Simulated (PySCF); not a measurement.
# The cost of calculations on C14H10N2OS

C14H10N2OS (SMILES Oc1ccccc1C=Nc1nc2ccccc2s1) has 28 atoms, and is taken here as neutral and with spin multiplicity 1. An NMR calculation at the B3LYP/pcSseg-1 level (363 basis functions) took 3.8 min in PySCF, on 1 thread of an AMD EPYC 9R14 (Zen 4). Every run below took under ten minutes.

Neighbour distances include: C–S 1.73 to 1.78 Å, C–O 1.33 Å, C–N 1.29 to 1.36 Å, C–C 1.37 to 1.43 Å. NMR calculations, computed with PySCF 2.14.0 (with in-house routines). Settings: pcSseg-1 (363 functions); density fitting. Hardware for each run: 1 thread of an AMD EPYC 9R14 (Zen 4).
- PBE: 6.1 min; mean C shielding 43.2 ppm, mean H shielding 23.28 ppm, HOMO–LUMO gap 2.35 eV
- B3LYP: 3.8 min; mean C shielding 39.1 ppm, mean H shielding 23.45 ppm, HOMO–LUMO gap 3.57 eV
- PBE0: 5.1 min; mean C shielding 44.9 ppm, mean H shielding 23.20 ppm, HOMO–LUMO gap 3.90 eV

No ratio to PBE is drawn for B3LYP or PBE0, because of possibly different loads on the hosts. A busy host probably lengthened the runs of PBE, B3LYP and PBE0.

Times are wall-clock times, each measured once on a shared host, where other jobs can slow it. Results belong to these settings; their convergence is not shown here.
